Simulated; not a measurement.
# Timings for C2H3BClGaO: LDA, CCSD(T) and more

C2H3BClGaO (SMILES OC1=[C]([GaH2])B1Cl) has 9 atoms, and is taken here as neutral and with spin multiplicity 1. A run at the CCSD(T)/def2-TZVPP level (256 basis functions) needed 2.8 s, on one NVIDIA H100 GPU and 2 threads of an AMD EPYC 7R13 (Zen 3).

Neighbour distances include: Ga–C 1.93 Å, B–Cl 1.73 Å, C–O 1.32 Å, C–C 1.36 Å. Single points, computed with an electronic-structure code.

| Method | Basis | Energy (hartree) | Correlation energy (hartree) | HOMO–LUMO gap (eV) | Dipole (D) | Wall time | Hardware | Notes |
| --- | --- | --- | --- | --- | --- | --- | --- | --- |
| LDA | def2-TZVPP (256 functions) | −2557.17156 | – | 3.48 | – | 1.9 s | 2 threads, AMD EPYC 7R13 (Zen 3) |  |
| revPBE-D4 | def2-TZVPP (256 functions) | −2562.95641 | – | 3.65 | – | 3.1 s | 2 threads, AMD EPYC 7R13 (Zen 3) |  |
| B97M-V | def2-TZVPP (256 functions) | −2562.71926 | – | 3.95 | – | 12 s | 2 threads, AMD EPYC 7R13 (Zen 3) |  |
| r²SCAN-D4 | def2-TZVPP (256 functions) | −2563.07082 | – | 4.09 | 2.73 | 7.0 s | 2 threads, AMD EPYC 7R13 (Zen 3) | also forces |
| BHLYP-D4 | def2-TZVPP (256 functions) | −2563.09330 | – | 7.43 | – | 6.0 s | 2 threads, AMD EPYC 7R13 (Zen 3) |  |
| HSE06-D4 | def2-TZVPP (256 functions) | −2562.58524 | – | 4.82 | – | 6.0 s | 2 threads, AMD EPYC 7R13 (Zen 3) |  |
| PBE0-D4 | def2-TZVPP (256 functions) | −2562.60321 | – | 5.58 | – | 5.5 s | 2 threads, AMD EPYC 7R13 (Zen 3) |  |
| B2PLYP | def2-TZVPP (256 functions) | −2562.56982 | – | – | – | 10 s | 2 threads, AMD EPYC 7R13 (Zen 3) | 18 frozen orbitals |
| MP2 | def2-QZVPP (477 functions) | −2561.25541 | −1.35317 | – | – | 6.0 s | 1 × NVIDIA H100 + 2 threads, AMD EPYC 7R13 (Zen 3) | 18 frozen orbitals |
| RPA@PBE | def2-TZVPP (256 functions) | −2561.40571 | −1.64719 | – | – | 10 s | 2 threads, AMD EPYC 7R13 (Zen 3) | 18 frozen orbitals |
| CCSD(T) | def2-TZVPP (256 functions) | −2560.95947 | −1.11780 | – | – | 2.8 s | 1 × NVIDIA H100 + 2 threads, AMD EPYC 7R13 (Zen 3) | 18 frozen orbitals |

With matching settings and hardware, B97M-V/def2-TZVPP took about 6.0 times as long as LDA/def2-TZVPP, PBE0-D4/def2-TZVPP about 2.9 times and RPA@PBE/def2-TZVPP about 5.2 times. No ratio to LDA/def2-TZVPP is drawn for the other higher levels, because of different hardware or settings or possibly different loads on the hosts.

The CCSD(T)/def2-TZVPP run was launched with `dft run in.yaml --threads 2 --pin off --events-out ev --progress --plain --max-ram 22528MiB --backend cuda --devices 0, --max-vram 18GiB`.

Each time is the wall time of a single run on a host shared with other jobs, which makes it rough. Other jobs may have used the GPU too. The times of the program are those of a development build of December 2026. Unless noted, its times include a search for a lower state from other starts. Results belong to these settings; their convergence is not shown here.
